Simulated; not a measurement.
# Timings for C2H7BSi: HF and r²SCAN

C2H7BSi (SMILES C[CH]B[SiH2+]) has 11 atoms, and is taken here with a charge of +1 and with spin multiplicity 2. A run at the r²SCAN-D4/def2-SVP level (95 basis functions) needed 3.3 s, on 2 threads of an Arm Neoverse V1. Every run below took under ten seconds.

Neighbour distances include: B–Si 1.95 Å, C–C 1.46 Å, B–C 1.51 Å, Si–H 1.47 Å. Single points, run with an electronic-structure code. Settings: unrestricted. Each one ran with 2 threads of an Arm Neoverse V1.
- r²SCAN-D4 (def2-SVP, 95 functions; no search from other starts): 3.3 s; energy −394.12049 hartree
- HF (STO-3G, 31 functions): 0.18 s; energy −388.59913 hartree

No cost ratio is given, since the runs differ in settings.

The r²SCAN-D4/def2-SVP run was launched with `dft run input.yaml --threads 2 --pin off --max-ram 4350MiB --events-out events.jsonl --progress --plain --runs-dir runs`.

Times are wall-clock times, each measured once on a host shared with other jobs, which makes it rough. The program was a development build of December 2026, and later builds may differ in speed. Unless noted, its times include a search for a lower state from other starts. Results belong to these settings; their convergence is not shown here.
